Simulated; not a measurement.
# C3H2OS at 2 levels of theory: results, times and hardware

C3H2OS has 7 atoms, and is taken here with a charge of −1 and with spin multiplicity 2. A run at the B2GP-PLYP/def2-mTZVPP level (118 basis functions) needed 8.5 s, on 2 threads of an Arm Neoverse V1.

Neighbour distances include: C–S 1.77 Å, C–O 1.20 Å, C–C 1.20 to 1.44 Å, S–H 1.34 Å. Single point with forces, run with an electronic-structure code. Settings: def2-mTZVPP (118 functions); unrestricted. B2GP-PLYP (9 frozen orbitals) took 8.5 s on 2 threads of an Arm Neoverse V1. Result: energy −588.51839 hartree.

Another geometry was used too. Neighbour distances include: C–S 1.70 Å, C–O 1.15 Å, C–C 1.15 to 1.39 Å, S–H 1.29 Å. The geometry need not be a minimum. Single point with forces, run with an electronic-structure code. Settings: aug-cc-pVDZ (137 functions); unrestricted. SVWN5 took 30 s on 2 threads of an Arm Neoverse V1. Result: energy −585.90023 hartree.

The B2GP-PLYP/def2-mTZVPP run was launched with `dft run in.yaml --threads 2 --pin off --events-out ev --progress --plain --max-ram 4352MiB`.

Each time is the wall time of a single run on a host shared with other jobs, which makes it rough. The times of the program are those of a development build of December 2026. Unless noted, its times include a search for a lower state from other starts. Results belong to these settings; their convergence is not shown here.
